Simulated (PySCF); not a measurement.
# How long does PBE0 take for C5H13O?

C5H13O (SMILES CC[OH+]C(C)C) has 19 atoms, and is taken here with a charge of +1 and with spin multiplicity 1. An NMR calculation at the PBE0/pcSseg-1 level (167 basis functions) needed 12 s in PySCF, on 1 thread of an Intel Xeon 6975P-C (Granite Rapids). Every run below took under a minute.

Neighbour distances: C–O 1.48 to 1.52 Å, C–C 1.50 Å, O–H 0.98 Å, C–H 1.10 Å. NMR calculation, computed with PySCF 2.14.0 (with in-house routines). Settings: pcSseg-1 (167 functions); density fitting. PBE0 took 12 s on 1 thread of an Intel Xeon 6975P-C (Granite Rapids). Result: mean C shielding 136.3 ppm, mean H shielding 28.68 ppm, HOMO–LUMO gap 10.19 eV.

The geometry is the same as above. Single point, run with PySCF 2.14.0 (with in-house routines). Settings: def2-TZVP (264 functions); density fitting; continuum solvent, benzonitrile. ωB97X-D3(BJ) took 14 s on 1 thread of an Intel Xeon 6975P-C (Granite Rapids). Result: energy −273.63775 hartree, HOMO–LUMO gap 14.99 eV.

Each time is the wall time of a single run on a shared host, where other jobs can slow it. The results hold for the settings shown, and need not be converged.
